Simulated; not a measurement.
# C3H9FSi: results and run times by method

C3H9FSi (SMILES CC(C)[SiH2]F) has 14 atoms, and is taken here as neutral and with spin multiplicity 1. A run at the CCSD(T)/def2-TZVPP level (292 basis functions) took 5.2 min, on 4 threads of an Arm Neoverse V2. Every run below took under ten minutes.

Neighbour distances include: Si–F 1.61 Å, Si–C 1.87 Å, C–C 1.53 Å, Si–H 1.49 Å. Single points, computed with an electronic-structure code. Each one ran with 4 threads of an Arm Neoverse V2.

| Method | Basis | Energy (hartree) | Correlation energy (hartree) | HOMO–LUMO gap (eV) | Dipole (D) | Wall time | Notes |
| --- | --- | --- | --- | --- | --- | --- | --- |
| LDA | def2-TZVPP (292 functions) | −506.28671 | – | 6.22 | – | 1.6 s |  |
| BLYP-D4 | def2-TZVPP (292 functions) | −509.16939 | – | 6.44 | – | 2.8 s |  |
| B97M-V | def2-TZVPP (292 functions) | −509.13298 | – | 7.01 | – | 12 s |  |
| r²SCAN-D4 | def2-TZVPP (292 functions) | −509.09671 | – | 7.15 | 1.73 | 6.5 s | also forces |
| HSE06-D4 | def2-TZVPP (292 functions) | −508.85885 | – | 7.82 | – | 4.5 s |  |
| LC-ωPBE | def2-TZVPP (292 functions) | −509.02636 | – | 13.46 | – | 3.3 s |  |
| PBE0-D4 | def2-TZVPP (292 functions) | −508.87815 | – | 8.59 | – | 3.8 s |  |
| PBE-QIDH | def2-TZVPP (292 functions) | −508.76278 | – | – | – | 7.5 s | 9 frozen orbitals |
| MP2 | def2-QZVPP (568 functions) | −508.38252 | −0.97451 | – | – | 36 s | 9 frozen orbitals |
| RPA@PBE | def2-TZVPP (292 functions) | −508.84761 | −1.51672 | – | – | 7.5 s | 9 frozen orbitals |
| CCSD(T) | def2-TZVPP (292 functions) | −508.38039 | −0.99221 | – | – | 5.2 min | 9 frozen orbitals |

At the same numerical settings on the same kind of machine, PBE-QIDH/def2-TZVPP took about 4.6 times as long as LDA/def2-TZVPP, RPA@PBE/def2-TZVPP about 4.6 times and CCSD(T)/def2-TZVPP about 190 times. No ratio to LDA/def2-TZVPP is drawn for r²SCAN-D4/def2-TZVPP or MP2/def2-QZVPP, since the runs differ in settings.

The CCSD(T)/def2-TZVPP run was launched with `dft run in.yaml --threads 4 --pin off --events-out ev --progress --plain --max-ram 10444MiB`.

Each time is the wall time of a single run on a host shared with other jobs, which makes it rough. The times of the program are those of a development build of December 2026. Unless noted, its times include a search for a lower state from other starts. The results hold for the settings shown, and need not be converged.
